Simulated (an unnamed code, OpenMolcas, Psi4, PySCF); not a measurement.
# The cost of calculations on CH3NO

CH3NO (SMILES CN=O) has 6 atoms, and is taken here as neutral and with spin multiplicity 1.

Neighbour distances: N–O 1.19 Å, C–N 1.47 Å, C–H 1.09 Å. Single points, run with PySCF 2.14.0.

| Method | Basis | Energy (hartree) | Correlation energy (hartree) | HOMO–LUMO gap (eV) | Dipole (D) | Wall time | Hardware | Notes |
| --- | --- | --- | --- | --- | --- | --- | --- | --- |
| PBE | def2-TZVP (111 functions) | −169.67658 | – | 1.45 | 2.34 | 25 s | 1 thread, Intel Xeon at 2.7 GHz |  |
| SVWN5 | def2-TZVP (111 functions) | −168.51881 | – | 1.32 | 2.48 | 12 s | 1 thread, Intel Xeon at 2.7 GHz |  |
| M06-L | def2-TZVP (111 functions) | −169.83902 | – | 1.94 | 2.29 | 31 s | 1 thread, Intel Xeon at 2.7 GHz |  |
| r²SCAN | def2-TZVP (111 functions) | −169.77151 | – | 1.93 | 2.42 | 38 s | 1 thread, Intel Xeon at 2.7 GHz |  |
| HF | 3-21G (33 functions) | −167.86252 | – | 13.94 | 2.84 | 0.97 s | 1 thread, Intel Xeon at 2.7 GHz |  |
| B3LYP | def2-TZVP (111 functions) | −169.86867 | – | 3.92 | 2.44 | 18 s | 1 thread, Intel Xeon at 2.7 GHz |  |
| PBE0 | def2-TZVP (111 functions) | −169.67311 | – | 4.47 | 2.43 | 17 s | 1 thread, Intel Xeon at 2.7 GHz |  |
| ωB97X | def2-TZVP (111 functions) | −169.82030 | – | 9.48 | 2.48 | 39 s | 1 thread, Intel Xeon at 2.7 GHz |  |
| B2PLYP | def2-TZVP (111 functions) | −169.73663 | – | – | – | 23 s | 1 thread, Intel Xeon at 2.7 GHz | 3 frozen orbitals |
| MP2 | pcseg-1 (57 functions) | −169.27265 | −0.48927 | – | – | 2.8 s | 1 thread, Arm Neoverse V1 | 3 frozen orbitals; also forces |
| G₀W₀@PBE0 | ANO-RCC-VTZP (132 functions) | – | – | 9.50 | – | 72 s | 1 thread, Arm Neoverse V1 | sfX2C |
| CCSD(T) | def2-TZVP (111 functions) | −169.53945 | −0.63897 | – | – | 59 s | 1 thread, Intel Xeon at 2.7 GHz | 3 frozen orbitals |

On like hardware and at like settings, PBE0/def2-TZVP took about 0.66 times as long as PBE/def2-TZVP, B2PLYP/def2-TZVP about as long and CCSD(T)/def2-TZVP about 2.4 times. A ratio under one can come from fewer iterations or a quieter host. No ratio to PBE/def2-TZVP is drawn for MP2/pcseg-1 or G₀W₀@PBE0/ANO-RCC-VTZP, since the runs differ in hardware and settings. The GW gap is that between quasiparticle levels.

Neighbour distances: N–O 1.19 Å, C–N 1.47 Å, C–H 1.09 Å. Single points, computed with the unnamed code. Settings: def2-TZVPP (135 functions). Hardware for each run: 4 threads of an Arm Neoverse V2.

| Method | Energy (hartree) | Correlation energy (hartree) | HOMO–LUMO gap (eV) | Notes |
| --- | --- | --- | --- | --- |
| LDA | −168.51354 | – | 1.32 |  |
| B97M-V | −169.83223 | – | 2.31 |  |
| PBE0-D4 | −169.67595 | – | 4.47 |  |
| B2PLYP | −169.74016 | – | – | 3 frozen orbitals |
| RPA@PBE | −169.82121 | −0.95574 | – | 3 frozen orbitals |
| CCSD(T) | −169.54784 | −0.64626 | – | 3 frozen orbitals |

Neighbour distances: N–O 1.19 Å, C–N 1.47 Å, C–H 1.09 Å. Single points, run with Psi4 1.11. Settings: def2-TZVP (111 functions).

| Method | Energy (hartree) | Correlation energy (hartree) | HOMO–LUMO gap (eV) | Dipole (D) | Hardware | Notes |
| --- | --- | --- | --- | --- | --- | --- |
| PBE | −169.67658 | – | 1.45 | 2.34 | 1 thread, Intel Xeon 6975P-C (Granite Rapids) |  |
| r²SCAN | −169.77150 | – | 1.93 | 2.42 | 1 thread, AMD EPYC 9R45 (Zen 5) | also forces |
| HF | −168.90048 | – | 13.78 | 2.67 | 1 thread, Intel Xeon 6975P-C (Granite Rapids) | also forces |
| HSE06 | −169.68846 | – | 3.66 | 2.44 | 1 thread, Intel Xeon 6975P-C (Granite Rapids) |  |
| DSD-PBEP86 | −169.58559 | – | – | – | 1 thread, Intel Xeon 6975P-C (Granite Rapids) | 3 frozen orbitals; density fitting for correlation |
| MP2 | −169.49486 | −0.59438 | – | – | 1 thread, Intel Xeon 6975P-C (Granite Rapids) | 3 frozen orbitals |
| MP3 | −169.50553 | −0.60505 | – | – | 1 thread, Intel Xeon 6975P-C (Granite Rapids) | 3 frozen orbitals |
| CCSD(T) | −169.53945 | −0.63897 | – | – | 1 thread, Intel Xeon 6975P-C (Granite Rapids) | 3 frozen orbitals |

MP2 gives 93 % of the correlation energy of CCSD(T).

The geometry is the same as just above. Single points, computed with OpenMolcas 26.06. Settings: def2-TZVP (111 functions). Hardware for each run: 1 thread of an Arm Neoverse V2.

| Method | Energy (hartree) | Correlation energy (hartree) | HOMO–LUMO gap (eV) | Dipole (D) | Notes |
| --- | --- | --- | --- | --- | --- |
| PBE | −169.67658 | – | 1.45 | 2.34 | also forces |
| r²SCAN | −169.77150 | – | 1.93 | 2.42 | also forces |
| HF | −168.90048 | – | 13.78 | 2.67 | also forces |
| PBE0 | −169.67311 | – | 4.47 | 2.43 | also forces |
| B2PLYP | −169.73663 | – | – | – | 3 frozen orbitals |
| MP2 | −169.49486 | −0.59438 | – | – | 3 frozen orbitals |
| CCSD(T) | −169.53945 | −0.63897 | – | – | 3 frozen orbitals; Cholesky decomposition |

The CCSD(T)/def2-TZVPP run was launched with `dft run in.yaml --threads 4 --pin off --events-out ev --progress --plain --max-ram 10444MiB`.

Each time is the wall time of a single run on a shared host, where other jobs can slow it. The unnamed code was a development build of December 2026. Results belong to these settings; their convergence is not shown here.
